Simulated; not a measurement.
What PBE and CCSD(T) cost for CH5BMg

CH5BMg has 8 atoms, and is taken here as neutral and with spin multiplicity 1. A run at the CCSD(T)/def2-TZVPP level (164 basis functions) finished in 30 s, on 2 threads of an Arm Neoverse V2. Every run below took under a minute.

Neighbour distances: Mg–C 2.09 Å, Mg–B 2.29 Å, C–H 1.10 Å, B–H 1.20 Å. Single points, run with an electronic-structure code. Settings: def2-TZVPP (164 functions). Each run used 2 threads of an Arm Neoverse V2.

Method     Energy (hartree)  Correlation energy (hartree)  HOMO–LUMO gap (eV)  Wall time  Notes
PBE-D4     −265.75747        –                             –                   1.4 s
r²SCAN-D4  −265.91377        –                             –                   2.8 s
B3LYP-D4   −266.03265        –                             –                   1.6 s
PBE0-D4    −265.79410        –                             4.03                1.6 s
ωB97M-V    −265.92948        –                             –                   6.0 s
CCSD(T)    −265.56964        −0.54403                      –                   30 s       3 frozen orbitals

With matching settings and hardware, r²SCAN-D4 took about 2.0 times as long as PBE-D4, ωB97M-V about 4.5 times and CCSD(T) about 22 times.

The CCSD(T) run was launched with:
    dft run in.yaml --threads 2 --pin off --events-out ev --progress --plain --max-ram 4352MiB

Times are wall-clock times, each measured once on a shared host, where other jobs can slow it. The times of the program are those of a development build of December 2026. Unless noted, its times include a search for a lower state from other starts. Results belong to these settings; their convergence is not shown here.
